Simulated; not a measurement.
# Timings for C2H4SnZn: r²SCAN, CCSD(T) and more

C2H4SnZn has 8 atoms, and is taken here as neutral and with spin multiplicity 1. A run at the CCSD(T)/def2-SVP level (105 basis functions) needed 23 s, on 2 threads of an Arm Neoverse V1. Every run below took under a minute.

Neighbour distances: Zn–Sn 2.76 Å, Sn–C 2.03 Å, C–C 1.49 Å, C–H 1.10 to 1.11 Å. Single points, run with an electronic-structure code. Settings: core potential. Each run used 2 threads of an Arm Neoverse V1.
- MP2 (def2-TZVPP, 232 functions; 11 frozen orbitals): 16 s; energy −2070.67420 hartree, correlation energy −1.50103 hartree
- CCSD(T) (def2-SVP, 105 functions; 11 frozen orbitals): 23 s; energy −2069.63070 hartree, correlation energy −0.79558 hartree

No cost ratio is given, since the runs differ in settings.

Another geometry was used too. Neighbour distances: Zn–Sn 2.47 Å, Sn–C 2.04 Å, C–C 1.50 Å, C–H 1.09 Å. Single point, computed with an electronic-structure code. Settings: def2-SVP (105 functions); no search from other starts; core potential. r²SCAN-D4 took 2.4 s on 2 threads of an Arm Neoverse V1. Result: energy −2071.94523 hartree.

The CCSD(T)/def2-SVP run was launched with `dft run input.yaml --threads 2 --pin off --max-ram 4350MiB --events-out events.jsonl --progress --plain --runs-dir runs`.

Times are wall-clock times, each measured once on a shared host, where other jobs can slow it. The times of the program are those of a development build of December 2026. Unless noted, its times include a search for a lower state from other starts. Results belong to these settings; their convergence is not shown here.
